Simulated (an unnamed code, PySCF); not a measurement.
# Timings for C5H10N: revPBE, PBE0 and more

C5H10N (SMILES C=CC1C[NH2+]C1) has 16 atoms, and is taken here with a charge of +1 and with spin multiplicity 1. An NMR calculation at the PBE0/pcSseg-1 level (152 basis functions) took 26 s in PySCF, on 1 thread of an Arm Neoverse N1.

Neighbour distances: C–N 1.50 Å, C–C 1.32 to 1.54 Å, N–H 1.02 Å, C–H 1.08 to 1.09 Å. NMR calculations, run with PySCF 2.14.0 (with in-house routines). Settings: density fitting. Each run used 1 thread of an Arm Neoverse N1.

| Method | Basis | Mean C shielding (ppm) | Mean H shielding (ppm) | HOMO–LUMO gap (eV) | Wall time | Notes |
| --- | --- | --- | --- | --- | --- | --- |
| revPBE | def2-SVP (134 functions) | 113.1 | 26.93 | 5.16 | 26 s |  |
| PBE0 | pcSseg-1 (152 functions) | 100.4 | 26.58 | 7.11 | 26 s | also field gradients |

No cost ratio is given, since the runs differ in settings.

Neighbour distances: C–N 1.50 Å, C–C 1.32 to 1.54 Å, N–H 1.02 Å, C–H 1.08 to 1.09 Å. Single point, computed with the unnamed code. Settings: def2-SVP (134 functions); no search from other starts. r²SCAN-D4 result: energy −250.66371 hartree.

The r²SCAN-D4/def2-SVP run was launched with `dft run input.yaml --threads 4 --pin off --max-ram 7830MiB --events-out events.jsonl --progress --plain --runs-dir runs`.

Each time is the wall time of a single run on a host shared with other jobs, which makes it rough. Results belong to these settings; their convergence is not shown here.
